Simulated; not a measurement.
# C3H12BNSi: results and run times by method

C3H12BNSi (SMILES CCC([SiH3])BN) has 18 atoms, and is taken here as neutral and with spin multiplicity 1. A run at the CCSD(T)/def2-SVP level (148 basis functions) finished in 29 s, on 4 threads of an Arm Neoverse V1. Every run below took under a minute.

Neighbour distances include: Si–C 1.91 Å, C–C 1.53 to 1.55 Å, B–N 1.40 Å, B–C 1.58 Å. Single points, computed with an electronic-structure code. Each one ran with 4 threads of an Arm Neoverse V1.
- MP2 (def2-TZVPP, 365 functions; 10 frozen orbitals): 10 s; energy −489.76796 hartree, correlation energy −0.97746 hartree
- CCSD(T) (def2-SVP, 148 functions; 10 frozen orbitals): 29 s; energy −489.37557 hartree, correlation energy −0.90541 hartree

No cost ratio is given, since the runs differ in settings.

Another geometry was used too. Neighbour distances include: Si–C 1.91 Å, C–C 1.52 to 1.53 Å, B–N 1.38 Å, B–C 1.58 Å. Single point, computed with an electronic-structure code. Settings: def2-SVP (148 functions); no search from other starts. r²SCAN-D4 took 2.0 s on 4 threads of an Arm Neoverse V1. Result: energy −490.28695 hartree.

The CCSD(T)/def2-SVP run was launched with `dft run input.yaml --threads 4 --pin off --max-ram 7830MiB --events-out events.jsonl --progress --plain --runs-dir runs`.

Times are wall-clock times, each measured once on a host shared with other jobs, which makes it rough. The program was a development build of December 2026, and later builds may differ in speed. Unless noted, its times include a search for a lower state from other starts. Results belong to these settings; their convergence is not shown here.
